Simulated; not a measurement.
What PBEsol and r²SCAN0 cost for C7H6O2

C7H6O2 (SMILES O=C(O)c1ccccc1) has 15 atoms, and is taken here as neutral and with spin multiplicity 3, which need not be its ground state. A run at the r²SCAN0/def2-SVPD level (234 basis functions) needed 91 s, on 2 threads of an AMD EPYC 7R13 (Zen 3).

Neighbour distances: C–O 1.20 to 1.35 Å, C–C 1.38 to 1.48 Å, O–H 0.97 Å, C–H 1.08 Å. Single points, run with an electronic-structure code. Settings: unrestricted.

Method         Basis                         Energy (hartree)  Wall time  Hardware
PBEsol-D3(BJ)  x2c-TZVPPall (363 functions)  −418.92263        14 s       1 × NVIDIA H100 + 2 threads, AMD EPYC 7R13 (Zen 3)
r²SCAN0        def2-SVPD (234 functions)     −420.11713        91 s       2 threads, AMD EPYC 7R13 (Zen 3)

No cost ratio is given, since the runs differ in hardware and settings.

The r²SCAN0/def2-SVPD run was launched with:
    dft run in.yaml --threads 2 --pin off --events-out ev --progress --plain --max-ram 32768MiB --backend cpu

Each time is the wall time of a single run on a shared host, where other jobs can slow it. Other jobs may have used the GPU too. The times of the program are those of a development build of December 2026. Unless noted, its times include a search for a lower state from other starts. Results belong to these settings; their convergence is not shown here.
